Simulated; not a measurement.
# Si2N2H6OCl2: results and run times by method

Si2N2H6OCl2 (SMILES N[SiH](O)[Si](N)(Cl)Cl) has 13 atoms, and is taken here as neutral and with spin multiplicity 1. A run at the CCSD(T)/def2-TZVPP level (345 basis functions) needed 24 s, on one NVIDIA H100 GPU and 2 threads of an AMD EPYC 7R13 (Zen 3).

Neighbour distances include: Si–Cl 2.05 to 2.09 Å, Si–Si 2.33 Å, Si–O 1.65 Å, Si–N 1.69 to 1.71 Å. Single points, run with an electronic-structure code. Each one ran with one NVIDIA H100 GPU and 2 threads of an AMD EPYC 7R13 (Zen 3).

| Method | Basis | Energy (hartree) | Correlation energy (hartree) | HOMO–LUMO gap (eV) | Dipole (D) | Wall time | Notes |
| --- | --- | --- | --- | --- | --- | --- | --- |
| PBE-D4 | def2-TZVPP (345 functions) | −1687.21929 | – | 5.39 | 3.01 | 10 s | also forces |
| r²SCAN-D4 | def2-TZVPP (345 functions) | −1687.89256 | – | 5.98 | 3.07 | 5.5 s | also forces |
| PBE0-D4 | def2-TZVPP (345 functions) | −1687.35602 | – | 7.53 | – | 11 s |  |
| ωB97M-V | def2-TZVPP (345 functions) | −1687.95088 | – | 11.32 | 3.04 | 7.5 s | also forces |
| ωB97X-V | def2-TZVPP (345 functions) | −1687.80765 | – | 11.85 | – | 11 s |  |
| B2PLYP | def2-TZVPP (345 functions) | −1687.46180 | – | – | – | 8.5 s | 23 frozen orbitals |
| MP2 | def2-QZVPP (631 functions) | −1685.93674 | −1.39041 | – | – | 9.5 s | 23 frozen orbitals |
| CCSD(T) | def2-TZVPP (345 functions) | −1685.88843 | −1.39509 | – | – | 24 s | 23 frozen orbitals |

No ratio to PBE-D4/def2-TZVPP is drawn for the higher levels, because of different settings or a GPU on a shared host.

The CCSD(T)/def2-TZVPP run was launched with `dft run in.yaml --threads 2 --pin off --events-out ev --progress --plain --max-ram 32768MiB --backend cuda --devices 0, --max-vram 18GiB`.

Each time is the wall time of a single run on a shared host, where other jobs can slow it. Other jobs may have used the GPU too. The times of the program are those of a development build of December 2026. Unless noted, its times include a search for a lower state from other starts. Results belong to these settings; their convergence is not shown here.
